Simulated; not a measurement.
# How long does r²SCAN take for C4H4Li?

C4H4Li (SMILES [CH2][C]12[Li]3[CH]1[CH]32) has 9 atoms, and is taken here as neutral and with spin multiplicity 2. A run at the r²SCAN-D4/def2-SVP level (85 basis functions) took 2.4 s, on 2 threads of an Intel Xeon at 2.7 GHz.

Neighbour distances: C–C 1.32 to 1.48 Å, Li–C 2.02 to 2.28 Å, C–H 1.08 Å. Single points, run with an electronic-structure code. Settings: unrestricted. Each run used 2 threads of an Intel Xeon at 2.7 GHz.
- r²SCAN-D4 (def2-SVP, 85 functions; no search from other starts): 2.4 s; energy −161.99572 hartree
- HF (STO-3G, 29 functions): 0.35 s; energy −159.09623 hartree

No cost ratio is given, since the runs differ in settings. ⟨S²⟩ of the unrestricted determinant reaches 0.98, against 0.75 for a pure spin state.

The r²SCAN-D4/def2-SVP run was launched with `dft run input.yaml --threads 2 --pin off --max-ram 4350MiB --events-out events.jsonl --progress --plain --runs-dir runs`.

Times are wall-clock times, each measured once on a shared host, where other jobs can slow it. The times of the program are those of a development build of December 2026. Unless noted, its times include a search for a lower state from other starts. Results belong to these settings; their convergence is not shown here.
